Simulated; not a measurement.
# SnSiHClF2: results and run times by method

SnSiHClF2 (SMILES [F][Sn][SiH](F)Cl) has 6 atoms, and is taken here as neutral and with spin multiplicity 1. A run at the r²SCAN-D4/def2-SVP level (95 basis functions) needed 1.4 s, on 1 thread of an Intel Xeon 6975P-C (Granite Rapids). Every run below took under ten seconds.

Neighbour distances include: Sn–Si 2.72 Å, Sn–F 2.04 Å, Si–Cl 2.04 Å, Si–F 1.63 Å. Single points, run with an electronic-structure code. Each one ran with 1 thread of an Intel Xeon 6975P-C (Granite Rapids).

| Method | Basis | Energy (hartree) | HOMO–LUMO gap (eV) | Wall time | Notes |
| --- | --- | --- | --- | --- | --- |
| r²SCAN-D4 | def2-SVP (95 functions) | −1163.94858 | 1.88 | 1.4 s | no search from other starts; core potential |
| HF | STO-3G (56 functions) | −6900.18323 | – | 0.64 s |  |

No ratio is drawn from the two times, since the runs differ in settings.

The r²SCAN-D4/def2-SVP run was launched with `dft run input.yaml --threads 1 --pin off --max-ram 2610MiB --events-out events.jsonl --progress --plain --runs-dir runs`.

Times are wall-clock times, each measured once on a host shared with other jobs, which makes it rough. The program was a development build of December 2026, and later builds may differ in speed. Unless noted, its times include a search for a lower state from other starts. Results belong to these settings; their convergence is not shown here.
